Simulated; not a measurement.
The cost of calculations on C12H24

C12H24 (SMILES C=CCCCCCCCCCC) has 36 atoms, and is taken here as neutral and with spin multiplicity 3, which need not be its ground state. A run at the PBE0-D4/def2-SVP level (288 basis functions) took 44 s, on 4 threads of an Intel Xeon at 2.5 GHz. Every run below took under five minutes.

Neighbour distances: C–C 1.34 to 1.54 Å, C–H 1.09 to 1.11 Å. Single points, run with an electronic-structure code. Settings: unrestricted. Hardware for each run: 4 threads of an Intel Xeon at 2.5 GHz.

Method      Basis                      Energy (hartree)  Dipole (D)  Wall time  Notes
PBE-D4      def2-SVP (288 functions)   −470.56517        –           19 s       no search from other starts; started from an earlier run
PBE0-D4     def2-SVP (288 functions)   −470.67129        –           44 s       no search from other starts
r²SCAN0-D4  6-31++G** (360 functions)  −471.27932        0.47        74 s       also forces

No ratio to PBE-D4/def2-SVP is drawn for PBE0-D4/def2-SVP or r²SCAN0-D4/6-31++G**, since the runs differ in settings.

The PBE0-D4/def2-SVP run was launched with:
    dft run in.yaml --threads 4 --pin off --events-out ev --progress --plain --max-ram 6963MiB

Times are wall-clock times, each measured once on a host shared with other jobs, which makes it rough. The program was a development build of December 2026, and later builds may differ in speed. Unless noted, its times include a search for a lower state from other starts. The results hold for the settings shown, and need not be converged.
